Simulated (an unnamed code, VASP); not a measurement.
# How long does r²SCAN take for KSnP?

The system is a crystal of composition KSnP. A relaxation of cell and atoms at the r²SCAN+rVV10 level (6 atoms, 6×6×6 k mesh) finished in 99 s in the unnamed code, on 2 threads of an AMD EPYC 7R13 (Zen 3).

Starting cell: 6 atoms, space group R-3m, edges of 13.805 Å, angles of 16.7°, 31.49 Å³ per atom. Relaxation of cell and atoms, computed with the unnamed code. Settings: plane waves to 500 eV with PAW; a 6×6×6 k mesh; no spin polarisation. r²SCAN+rVV10 took 99 s on 2 threads of an AMD EPYC 7R13 (Zen 3). Result: relaxed volume 31.77 Å³/atom, gap 0.25 eV.

The cell is the same as at the start above. Single point with forces and stress, run with VASP 6.6.1. Settings: plane waves to 500 eV with PAW (K_sv, P, Sn_d); a 6×6×6 k mesh; no spin polarisation; PBEsol. Result: no gap, pressure 0.0 GPa, largest force 0.012 eV/Å.

The r²SCAN+rVV10 run was launched with `dft run input.yaml --threads 2 --pin off --max-ram 20275MiB --backend cpu --events-out ev --progress --plain --runs-dir out`.

Each time is the wall time of a single run on a shared host, where other jobs can slow it. The times of the unnamed code are those of a development build of December 2026. Gaps are read on the k mesh, which can miss the band edges. The results hold for the settings shown, and need not be converged.
